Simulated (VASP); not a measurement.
How long does r²SCAN take for ThGa?

The system is a crystal of composition ThGa. A run at the r²SCAN level (2 atoms, 10×10×10 k mesh) finished in 9.9 min in VASP, with 1 MPI rank on an AMD EPYC (Zen 5).

Cell: 8 atoms, space group Pm-3m, edges of 7.410, 7.410 and 3.705 Å, angles of 90°, 25.43 Å³ per atom. Single point, run with VASP 6.6.1. Settings: plane waves to 500 eV with PAW (Ga_d, Th); a 4×4×7 k mesh; no spin polarisation. PBE took 5.3 min with 1 MPI rank on an Intel Xeon. Result: no gap, pressure 0.1 GPa.

Another cell: 2 atoms, edges of 3.661, 3.698 and 3.698 Å, angles of 90°, 25.03 Å³ per atom. Single point with forces and stress, computed with VASP 6.6.1. Settings: plane waves to 800 eV with PAW (Ga_d, Th); a 10×10×10 k mesh; no spin polarisation. r²SCAN took 9.9 min with 1 MPI rank on an AMD EPYC (Zen 5). Result: no gap, pressure 0.9 GPa.

The time of r²SCAN includes a first step with PBE, which took 2.1 min.

Each step of the r²SCAN run was launched with:
    mpirun -np 1 vasp_std > vasp.out

Each time is the wall time of a single run on a shared host, where other jobs can slow it. Results belong to these settings; their convergence is not shown here.
